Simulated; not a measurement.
# What PBE and PBE0 cost for Mg6Se6

Mg6Se6 has 12 atoms, and is taken here as neutral and with spin multiplicity 1. A run at the PBE0-D4/def2-SVP level (300 basis functions) took 31 s, on 4 threads of an Arm Neoverse V2, building on an earlier run. Every run below took under a minute.

Neighbour distances: Mg–Se 2.42 to 2.78 Å, Mg–Mg 2.94 to 3.31 Å. Single points, computed with an electronic-structure code. Settings: def2-SVP (300 functions); no search from other starts; started from an earlier run. Each one ran with 4 threads of an Arm Neoverse V2.

| Method | Energy (hartree) | HOMO–LUMO gap (eV) | Dipole (D) | Wall time | Notes |
| --- | --- | --- | --- | --- | --- |
| PBE-D4 | −15605.45222 | 1.62 | 5.04 | 17 s | also forces |
| r²SCAN-D4 | −15608.18340 | 2.12 | – | 35 s |  |
| PBE0-D4 | −15606.03622 | 3.20 | – | 31 s |  |

No ratio to PBE-D4 is drawn for r²SCAN-D4 or PBE0-D4, since the runs differ in settings.

The PBE0-D4 run was launched with `dft run in.yaml --threads 4 --pin off --events-out ev --progress --plain --max-ram 6963MiB`.

Times are wall-clock times, each measured once on a shared host, where other jobs can slow it. The program was a development build of December 2026, and later builds may differ in speed. Results belong to these settings; their convergence is not shown here.
